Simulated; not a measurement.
# The cost of calculations on Si54O

The system is a supercell of composition Si54O. A run at the HSE06 level (55 atoms, 1×1×1 shifted k mesh) took 5.5 s, on one NVIDIA H100 GPU and 4 threads of an AMD EPYC 7R13 (Zen 3). Every run below took under ten seconds.

Cell: 55 atoms, edges of 11.603 Å, angles of 60°, 20.08 Å³ per atom. Single points with forces, run with an electronic-structure code. Settings: no spin polarisation. Each run used one NVIDIA H100 GPU and 4 threads of an AMD EPYC 7R13 (Zen 3).

| Method | Basis | k mesh | Gap (eV) | Largest force (eV/Å) | Wall time |
| --- | --- | --- | --- | --- | --- |
| PBE | PAW (an earlier set), 420 eV | 2×2×2 shifted | 0.96 | 0.239 | 1.8 s |
| r²SCAN | PAW (an earlier set), 500 eV | 1×1×1 shifted | 1.28 | 0.471 | 1.8 s |
| HSE06 | PAW (an earlier set), 420 eV | 1×1×1 shifted | 1.78 | 0.545 | 5.5 s |

No ratio to PBE is drawn for r²SCAN or HSE06, since the runs differ in settings. At one k point in this cell, the results of HSE06 may be off.

Times are wall-clock times, each measured once on a shared host, where other jobs can slow it. Other jobs may have used the GPU too. The times of the program are those of a development build of December 2026. Gaps lie between the cell's highest filled and lowest empty level on the k mesh. The results hold for the settings shown, and need not be converged.
